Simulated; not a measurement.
# What r²SCAN and PBE0 cost for SiH2SeS

SiH2SeS (SMILES S[SiH]=[Se]) has 5 atoms, and is taken here as neutral and with spin multiplicity 3, which need not be its ground state. A run at the PBE0/def2-TZVPD level (164 basis functions) took 40 s, on 2 threads of an Intel Xeon at 2.5 GHz (Skylake/Cascade Lake). Every run below took under a minute.

Neighbour distances: Si–Se 2.08 Å, Si–S 2.11 Å, S–H 1.35 Å, Si–H 1.49 Å. Single point, run with an electronic-structure code. Settings: def2-TZVPD (164 functions); unrestricted. PBE0 took 40 s on 2 threads of an Intel Xeon at 2.5 GHz (Skylake/Cascade Lake). Result: energy −3089.86053 hartree.

Another geometry was used too. Neighbour distances: Si–Se 2.10 Å, Si–S 2.14 Å, S–H 1.32 Å, Si–H 1.45 Å. Single point, computed with an electronic-structure code. Settings: def2-SVP (78 functions); unrestricted; no search from other starts. r²SCAN-D4 took 8.4 s on 2 threads of an Intel Xeon at 2.5 GHz (Skylake/Cascade Lake). Result: energy −3089.81556 hartree.

The PBE0/def2-TZVPD run was launched with `dft run input.yaml --threads 2 --pin off --max-ram 4350MiB --events-out events.jsonl --progress --plain --runs-dir runs`.

Times are wall-clock times, each measured once on a host shared with other jobs, which makes it rough. The program was a development build of December 2026, and later builds may differ in speed. Unless noted, its times include a search for a lower state from other starts. The results hold for the settings shown, and need not be converged.
